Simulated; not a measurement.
MnIn31O48 at 2 levels of theory: results, times and hardware

The system is a supercell of composition MnIn31O48. A run at the HSE06 level (80 atoms, 1×1×1 shifted k mesh) needed 50 s, on one NVIDIA GB200 GPU and 8 threads of an Arm Neoverse V2. Every run below took under a minute.

Cell: 80 atoms, edges of 10.161 Å, angles of 90°, 13.12 Å³ per atom. Single point with forces, populations and analysis of states, computed with an electronic-structure code. Settings: plane waves to 420 eV with PAW; a 1×1×1 shifted k mesh; spin-polarised; symmetry off. HSE06 took 50 s on one NVIDIA GB200 GPU and 8 threads of an Arm Neoverse V2. Result: gap 2.92 eV, largest force 0.275 eV/Å, net moment 4.00 μB.

Starting cell: 80 atoms, edges of 10.161 Å, angles of 90°, 13.12 Å³ per atom. Its atoms' positions may differ from those above. Relaxation of the atoms, run with an electronic-structure code. Further output: populations. Settings: plane waves to 420 eV with PAW; a 1×1×1 shifted k mesh; spin-polarised; symmetry off. PBEsol took 10 s on one NVIDIA GB200 GPU and 8 threads of an Arm Neoverse V2. Result: gap 0.76 eV, net moment 4.00 μB.

The HSE06 run was launched with:
    dft run in.yaml --threads 8 --pin off --max-ram 118750MiB --runs-dir r --events-out ev --progress --plain --backend cuda --devices 0, --max-vram 170GiB

Times are wall-clock times, each measured once on a host shared with other jobs, which makes it rough. Other jobs may have used the GPU too. The program was a development build of December 2026, and later builds may differ in speed. With spin, its times can include a search for a lower state. Gaps lie between the cell's highest filled and lowest empty level on the k mesh. Results belong to these settings; their convergence is not shown here.
